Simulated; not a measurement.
# The cost of calculations on C8H13Cl3SiTi

C8H13Cl3SiTi has 26 atoms, and is taken here with a charge of +1 and with spin multiplicity 2. A run at the PBE0-D4/def2-SVP level (280 basis functions) needed 59 s, on 4 threads of an Arm Neoverse V2. Every run below took under a minute.

Neighbour distances include: Ti–Cl 2.21 to 2.22 Å, Ti–C 2.32 to 2.35 Å, Si–C 1.87 to 1.90 Å, C–C 1.41 to 1.43 Å. Single points, computed with an electronic-structure code. Settings: def2-SVP (280 functions); unrestricted; no search from other starts. Each run used 4 threads of an Arm Neoverse V2.
- PBE-D4 (started from an earlier run): 31 s; energy −2830.03173 hartree
- PBE0-D4: 59 s; energy −2830.20903 hartree

No cost ratio is given, since the runs differ in settings.

The PBE0-D4 run was launched with `dft run in.yaml --threads 4 --pin off --events-out ev --progress --plain --max-ram 6963MiB`.

Times are wall-clock times, each measured once on a host shared with other jobs, which makes it rough. The program was a development build of December 2026, and later builds may differ in speed. The results hold for the settings shown, and need not be converged.
